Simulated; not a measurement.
# What PBE and r²SCAN cost for ErCo3

The system is a crystal of composition ErCo3. A run at the r²SCAN level (4 atoms, 6×6×6 k mesh) finished in 6.7 min, on 1 thread of an Arm Neoverse V2, building on an earlier run.

Cell: 4 atoms, space group Pm-3m, edges of 3.871 Å, angles of 90°, 14.50 Å³ per atom. Single point with forces, stress, DOS, Bader charges, populations and fields on a grid, run with an electronic-structure code. Settings: plane waves to 420 eV with PAW; a 6×6×6 k mesh; spin-polarised; symmetry off; started from an earlier run. PBE took 3.1 min on 1 thread of an Arm Neoverse V1. Result: no gap, pressure −2.4 GPa, net moment 0.84 μB.

Another cell: 4 atoms, space group Pm-3m, edges of 3.956 Å, angles of 90°, 15.48 Å³ per atom. Single point with forces, stress, DOS, Bader charges, populations and fields on a grid, computed with an electronic-structure code. Settings: plane waves to 500 eV with PAW; a 6×6×6 k mesh; spin-polarised; symmetry off; started from an earlier run. r²SCAN took 6.7 min on 1 thread of an Arm Neoverse V2. Result: no gap, pressure −7.7 GPa, net moment 6.69 μB.

The r²SCAN run was launched with `dft run input.yaml --threads 1 --pin off --max-ram 2560MiB --backend cpu --events-out ev --progress --plain --runs-dir out`.

Each time is the wall time of a single run on a host shared with other jobs, which makes it rough. The program was a development build of December 2026, and later builds may differ in speed. Some runs may not have reached the lowest state. The results hold for the settings shown, and need not be converged.
